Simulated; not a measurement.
# C3H3FN2S: results and run times by method

C3H3FN2S (SMILES Fc1cnn(S)c1) has 10 atoms, and is taken here as neutral and with spin multiplicity 1. A run at the CCSD(T)/def2-SVP level (117 basis functions) needed 23 s, on 2 threads of an Arm Neoverse V2.

Neighbour distances include: N–S 1.72 Å, C–F 1.33 Å, N–N 1.34 Å, C–N 1.33 to 1.38 Å. Single points, computed with an electronic-structure code. Each one ran with 2 threads of an Arm Neoverse V2.

| Method | Basis | Energy (hartree) | Correlation energy (hartree) | Wall time | Notes |
| --- | --- | --- | --- | --- | --- |
| MP2 | def2-TZVPP (270 functions) | −722.57526 | −1.29362 | 11 s | 11 frozen orbitals |
| CCSD(T) | def2-SVP (117 functions) | −721.86186 | −1.10013 | 23 s | 11 frozen orbitals |

No cost ratio is given, since the runs differ in settings.

Another geometry was used too. Neighbour distances include: N–S 1.71 Å, C–F 1.34 Å, N–N 1.33 Å, C–N 1.32 to 1.35 Å. Single point, run with an electronic-structure code. Settings: def2-SVP (117 functions); no search from other starts. r²SCAN-D4 took 2.6 s on 2 threads of an Arm Neoverse V2. Result: energy −723.03349 hartree, HOMO–LUMO gap 4.18 eV.

The CCSD(T)/def2-SVP run was launched with `dft run input.yaml --threads 2 --pin off --max-ram 5220MiB --events-out events.jsonl --progress --plain --runs-dir runs`.

Each time is the wall time of a single run on a shared host, where other jobs can slow it. The times of the program are those of a development build of December 2026. Unless noted, its times include a search for a lower state from other starts. The results hold for the settings shown, and need not be converged.
